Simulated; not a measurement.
# The cost of calculations on WFe2

The system is a crystal of composition WFe2. A relaxation of cell and atoms at the r²SCAN level (12 atoms, 9×9×6 k mesh) needed 10 min, on 4 threads of an Arm Neoverse N1.

Starting cell: 12 atoms, space group P6_3/mmc, edges of 4.657, 4.657 and 7.920 Å, angles of 90°, 90° and 120°, 12.40 Å³ per atom. Relaxations of cell and atoms, run with an electronic-structure code. Further output: populations. Settings: spin-polarised.

| Method | Basis | k mesh | Relaxed volume (Å³/atom) | Gap (eV) | Net moment (μB) | Wall time | Hardware |
| --- | --- | --- | --- | --- | --- | --- | --- |
| PBE | PAW, 420 eV | 12×12×6 | 12.24 | none | 4.56 | 21 min | 1 thread, Arm Neoverse V2 |
| r²SCAN | PAW, 500 eV | 9×9×6 | 12.38 | none | 4.74 | 10 min | 4 threads, Arm Neoverse N1 |

No cost ratio is given, since the runs differ in hardware and settings.

The r²SCAN run was launched with `dft run input.yaml --threads 4 --pin off --max-ram 8192MiB --backend cpu --events-out ev --progress --plain --runs-dir out`.

Each time is the wall time of a single run on a host shared with other jobs, which makes it rough. The program was a development build of December 2026, and later builds may differ in speed. With spin, its times can include a search for a lower state. Some runs may not have reached the lowest state. The results hold for the settings shown, and need not be converged.
